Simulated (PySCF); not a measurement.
CH6GeN2Si at 5 levels of theory: results, times and hardware

CH6GeN2Si (SMILES N#[C][GeH2][NH][SiH3]) has 11 atoms, and is taken here as neutral and with spin multiplicity 1. An NMR calculation at the B3LYP/pcSseg-2 level (298 basis functions) took 42 s in PySCF, on 1 thread of an Arm Neoverse V1. Every run below took under five minutes.

Neighbour distances include: Ge–N 1.82 Å, Ge–C 1.94 Å, Si–N 1.75 Å, C–N 1.16 Å. NMR calculations, run with PySCF 2.14.0 (with in-house routines). Settings: pcSseg-2 (298 functions); density fitting. Hardware for each run: 1 thread of an Arm Neoverse V1.

Method   Mean C shielding (ppm)  Mean H shielding (ppm)  HOMO–LUMO gap (eV)  Wall time
OPBE     62.7                    27.13                   5.00                52 s
PBE      54.9                    27.01                   4.84                53 s
B3LYP    51.7                    27.40                   6.63                42 s
LC-ωPBE  52.4                    27.44                   12.01               73 s
PBE0     54.8                    27.23                   7.08                44 s

With matching settings and hardware, B3LYP took about 0.79 times as long as PBE. A ratio under one can come from fewer iterations or a quieter host. No ratio to PBE is drawn for LC-ωPBE or PBE0, because of possibly different loads on the hosts.

Each time is the wall time of a single run on a host shared with other jobs, which makes it rough. Results belong to these settings; their convergence is not shown here.
